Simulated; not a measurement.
# Timings for C5H10Se: r²SCAN, CCSD(T) and more

C5H10Se (SMILES C=C(C)CC[SeH]) has 16 atoms, and is taken here as neutral and with spin multiplicity 1. A run at the CCSD(T)/def2-SVP level (152 basis functions) took 43 s, on 4 threads of an Arm Neoverse V2.

Neighbour distances: C–Se 1.98 Å, C–C 1.34 to 1.53 Å, Se–H 1.48 Å, C–H 1.09 to 1.11 Å. Single points, run with an electronic-structure code. Each one ran with 4 threads of an Arm Neoverse V2.
- MP2 (def2-TZVPP, 343 functions; 14 frozen orbitals): 10 s; energy −2596.18510 hartree, correlation energy −1.13147 hartree
- CCSD(T) (def2-SVP, 152 functions; 14 frozen orbitals): 43 s; energy −2595.58248 hartree, correlation energy −1.03879 hartree

No cost ratio is given, since the runs differ in settings.

Another geometry was used too. Neighbour distances: C–Se 1.97 Å, C–C 1.32 to 1.53 Å, Se–H 1.44 Å, C–H 1.08 to 1.09 Å. Single point, run with an electronic-structure code. Settings: def2-SVP (152 functions); no search from other starts. r²SCAN-D4 took 2.4 s on 4 threads of an Arm Neoverse V2. Result: energy −2597.51490 hartree.

The CCSD(T)/def2-SVP run was launched with `dft run input.yaml --threads 4 --pin off --max-ram 7830MiB --events-out events.jsonl --progress --plain --runs-dir runs`.

Times are wall-clock times, each measured once on a shared host, where other jobs can slow it. The times of the program are those of a development build of December 2026. Unless noted, its times include a search for a lower state from other starts. The results hold for the settings shown, and need not be converged.
